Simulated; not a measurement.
# The cost of calculations on C5H8N2

C5H8N2 (SMILES Cn1ccc(N)c1) has 15 atoms, and is taken here as neutral and with spin multiplicity 1. A run at the CCSD(T)/def2-SVP level (138 basis functions) finished in 72 s, on 2 threads of an Intel Xeon at 2.5 GHz (Skylake/Cascade Lake). Every run below took under five minutes.

Neighbour distances: C–N 1.36 to 1.44 Å, C–C 1.38 to 1.42 Å, N–H 1.01 Å, C–H 1.09 to 1.10 Å. Single points, run with an electronic-structure code. Each one ran with 2 threads of an Intel Xeon at 2.5 GHz (Skylake/Cascade Lake).

| Method | Basis | Energy (hartree) | Correlation energy (hartree) | Wall time | Notes |
| --- | --- | --- | --- | --- | --- |
| MP2 | def2-TZVPP (329 functions) | −304.21188 | −1.23134 | 38 s | 7 frozen orbitals |
| CCSD(T) | def2-SVP (138 functions) | −303.73890 | −1.09346 | 72 s | 7 frozen orbitals |

No ratio is drawn from the two times, since the runs differ in settings.

Another geometry was used too. Neighbour distances: C–N 1.35 to 1.43 Å, C–C 1.37 to 1.41 Å, N–H 1.01 Å, C–H 1.07 to 1.10 Å. Single point, computed with an electronic-structure code. Settings: def2-SVP (138 functions); no search from other starts. r²SCAN-D4 took 5.7 s on 2 threads of an Intel Xeon at 2.5 GHz (Skylake/Cascade Lake). Result: energy −304.43183 hartree, HOMO–LUMO gap 4.73 eV.

The CCSD(T)/def2-SVP run was launched with `dft run input.yaml --threads 2 --pin off --max-ram 5220MiB --events-out events.jsonl --progress --plain --runs-dir runs`.

Each time is the wall time of a single run on a shared host, where other jobs can slow it. The program was a development build of December 2026, and later builds may differ in speed. Unless noted, its times include a search for a lower state from other starts. Results belong to these settings; their convergence is not shown here.
